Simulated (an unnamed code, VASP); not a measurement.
# Timings for LaOs2: PBE and r²SCAN

The system is a crystal of composition LaOs2. A run at the r²SCAN-D4 level (6 atoms, 3×3×3 k mesh) took 2.7 min in VASP, with 1 MPI rank on an AMD EPYC 7R13 (Zen 3).

Cell: 6 atoms, space group Fd-3m, edges of 5.470 Å, angles of 60°, 19.29 Å³ per atom. Single points, run with VASP 6.6.1. Settings: no spin polarisation. Each one ran with 1 MPI rank on an AMD EPYC 7R13 (Zen 3).
- PBE (plane waves to 520 eV with PAW (La, Os); 7×7×7 mesh; also field gradients): 2.2 min; no gap, pressure 1.0 GPa
- r²SCAN-D4 (plane waves to 660 eV with PAW (La, Os); 3×3×3 mesh): 2.7 min; no gap, pressure −2.5 GPa

No cost ratio is given, since the runs differ in settings. The time of r²SCAN-D4 includes a first step with PBE, which took 40 s.

Starting cell: 6 atoms, space group Fd-3m, edges of 5.470 Å, angles of 60°, 19.29 Å³ per atom. Relaxation of cell and atoms, computed with the unnamed code. Settings: plane waves to 500 eV with PAW (an earlier set); a 7×7×7 k mesh; no spin polarisation; r²SCAN. Result: relaxed volume 19.21 Å³/atom, no gap.

Each step of the r²SCAN-D4 run was launched with `mpirun -np 1 vasp_std > vasp.out`.

Times are wall-clock times, each measured once on a host shared with other jobs, which makes it rough. The 3×3×3 mesh is coarse, and a denser one would cost more. The results hold for the settings shown, and need not be converged.
